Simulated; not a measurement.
# How long does CCSD(T) take for CHGaGeO?

CHGaGeO (SMILES [CH]1=[Ge-][Ga+][O]1) has 5 atoms, and is taken here as neutral and with spin multiplicity 3, which need not be its ground state. A run at the CCSD(T)/def2-TZVP level (164 basis functions) finished in 4.1 min, on 2 threads of an Arm Neoverse V2.

Neighbour distances include: Ga–Ge 2.94 Å, Ga–O 2.01 Å, Ge–C 1.94 Å, C–O 1.31 Å. Single points, computed with an electronic-structure code. Settings: unrestricted. Each run used 2 threads of an Arm Neoverse V2.

| Method | Basis | Energy (hartree) | Wall time | Notes |
| --- | --- | --- | --- | --- |
| r²SCAN-D4 | def2-SVP (97 functions) | −4115.07729 | 3.0 s | no search from other starts |
| HF | STO-3G (47 functions) | −4064.51370 | 12 s |  |

No ratio is drawn from the two times, since the runs differ in settings. ⟨S²⟩ of the unrestricted determinant reaches 3.35, against 2.00 for a pure spin state.

Another geometry was used too. Neighbour distances include: Ga–Ge 2.92 Å, Ga–O 2.11 Å, Ge–C 2.00 Å, C–O 1.28 Å. Single point, computed with an electronic-structure code. Settings: def2-TZVP (164 functions); unrestricted. CCSD(T) (20 frozen orbitals) took 4.1 min on 2 threads of an Arm Neoverse V2. Result: energy −4112.77545 hartree, correlation energy −0.83298 hartree.

The CCSD(T)/def2-TZVP run was launched with `dft run input.yaml --threads 2 --pin off --max-ram 4350MiB --events-out events.jsonl --progress --plain --runs-dir runs`.

Each time is the wall time of a single run on a shared host, where other jobs can slow it. The times of the program are those of a development build of December 2026. Unless noted, its times include a search for a lower state from other starts. Results belong to these settings; their convergence is not shown here.
